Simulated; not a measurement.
# RbCl at 3 levels of theory: results, times and hardware

The system is a sheet of composition RbCl. A run at the HSE06 level (2 atoms, 4×4×1 k mesh) took 9.0 min, on 1 thread of an Arm Neoverse V1.

Cell: 2 atoms, edges of 4.565, 4.565 and 23.800 Å, angles of 90°. Single points with forces, stress, bands on a path, DOS, populations and fields on a grid, computed with an electronic-structure code. Settings: no spin polarisation. Each one ran with 1 thread of an Arm Neoverse V1.
- PBE (plane waves to 420 eV with PAW; 6×6×1 mesh; also Bader charges): 29 s; gap 4.59 eV
- r²SCAN (plane waves to 500 eV with PAW; 6×6×1 mesh; also Bader charges): 66 s; gap 5.42 eV
- HSE06 (plane waves to 420 eV with PAW; 4×4×1 mesh): 9.0 min; gap 5.76 eV

No ratio to PBE is drawn for r²SCAN or HSE06, since the runs differ in settings.

The HSE06 run was launched with `dft run input.yaml --threads 1 --pin off --max-ram 2048MiB --backend cpu --events-out ev --progress --plain --runs-dir out`.

Times are wall-clock times, each measured once on a host shared with other jobs, which makes it rough. The program was a development build of December 2026, and later builds may differ in speed. Gaps are read on the k mesh, which can miss the band edges. The results hold for the settings shown, and need not be converged.
